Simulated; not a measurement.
C6H18HfN2O2 at 2 levels of theory: results, times and hardware

C6H18HfN2O2 (SMILES CC(C)[NH][Hf]([OH])([OH])[NH]C(C)C) has 29 atoms, and is taken here as neutral and with spin multiplicity 3, which need not be its ground state. A run at the CAM-B3LYP-D3(BJ)/def2-SVPD level (385 basis functions) took 6.5 s, on one NVIDIA H100 GPU and 11 threads of an AMD EPYC 7R13 (Zen 3). Every run below took under a minute.

Neighbour distances include: Hf–O 1.94 to 1.95 Å, Hf–N 2.05 Å, C–N 1.45 Å, C–C 1.52 Å. Single points, computed with an electronic-structure code. Settings: unrestricted; core potential. Each one ran with one NVIDIA H100 GPU and 11 threads of an AMD EPYC 7R13 (Zen 3).

Method            Basis                       Energy (hartree)  Dipole (D)  Wall time  Notes
r²SCAN-D3(BJ)     def2-TZVPP (618 functions)  −547.45347        3.82        32 s       also forces
CAM-B3LYP-D3(BJ)  def2-SVPD (385 functions)   −546.87671        –           6.5 s      no search from other starts

No cost ratio is given, since the runs differ in settings.

The CAM-B3LYP-D3(BJ)/def2-SVPD run was launched with:
    dft run in.yaml --threads 11 --pin off --events-out ev --progress --plain --max-ram 174080MiB --backend cuda --devices 0, --max-vram 75GiB

Times are wall-clock times, each measured once on a shared host, where other jobs can slow it. The times of the program are those of a development build of December 2026. Unless noted, its times include a search for a lower state from other starts. The results hold for the settings shown, and need not be converged.
